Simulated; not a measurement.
# WH4: results and run times by method

WH4 has 5 atoms, and is taken here with a charge of +1 and with spin multiplicity 6, which need not be its ground state. A run at the RPA@PBE/def2-SVP level (52 basis functions) took 74 s, on 1 thread of an Arm Neoverse V2. Every run below took under five minutes.

Neighbour distances: W–H 1.81 Å. Single points, run with an electronic-structure code. Settings: def2-SVP (52 functions); unrestricted; core potential. Each run used 1 thread of an Arm Neoverse V2.

| Method | Energy (hartree) | Correlation energy (hartree) | Wall time | Notes |
| --- | --- | --- | --- | --- |
| PBE | −68.89000 | – | 72 s |  |
| r²SCAN | −68.90277 | – | 60 s | also forces |
| HF | −68.15697 | – | 2.5 s |  |
| B3LYP | −68.89124 | – | 30 s |  |
| HSE06 | −68.84460 | – | 6.0 s |  |
| r²SCAN0 | −68.84592 | – | 11 s |  |
| B2PLYP | −68.63842 | – | 54 s | 4 frozen orbitals |
| MP2 | −68.28337 | −0.12640 | 4.4 s | 4 frozen orbitals |
| RPA@PBE | −68.43982 | −0.31111 | 74 s | 4 frozen orbitals |

No ratio to PBE is drawn for the higher levels, because of different settings or searches for a lower state.

The RPA@PBE run was launched with `dft run in.yaml --threads 1 --pin off --events-out ev --progress --plain --max-ram 2393MiB`.

Times are wall-clock times, each measured once on a shared host, where other jobs can slow it. The program was a development build of December 2026, and later builds may differ in speed. Unless noted, its times include a search for a lower state from other starts. The results hold for the settings shown, and need not be converged.
